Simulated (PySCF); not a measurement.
# What PBE and PBE0 cost for C6H8OSi

C6H8OSi (SMILES c1coc([SiH]2CC2)c1) has 16 atoms, and is taken here as neutral and with spin multiplicity 1. An NMR calculation at the PBE0/pcSseg-1 level (183 basis functions) finished in 45 s in PySCF, on 1 thread of an Arm Neoverse N1. Every run below took under a minute.

Neighbour distances include: Si–C 1.85 to 1.86 Å, C–O 1.34 to 1.36 Å, C–C 1.36 to 1.54 Å, Si–H 1.48 Å. NMR calculations, computed with PySCF 2.14.0 (with in-house routines). Settings: pcSseg-1 (183 functions); density fitting. Each run used 1 thread of an Arm Neoverse N1.
- PBE: 55 s; mean C shielding 91.1 ppm, mean H shielding 27.79 ppm, HOMO–LUMO gap 4.22 eV
- PBE0 (continuum solvent, methanol): 45 s; mean C shielding 93.9 ppm, mean H shielding 27.67 ppm, HOMO–LUMO gap 6.11 eV

No cost ratio is given, since the runs differ in settings.

Times are wall-clock times, each measured once on a shared host, where other jobs can slow it. The results hold for the settings shown, and need not be converged.
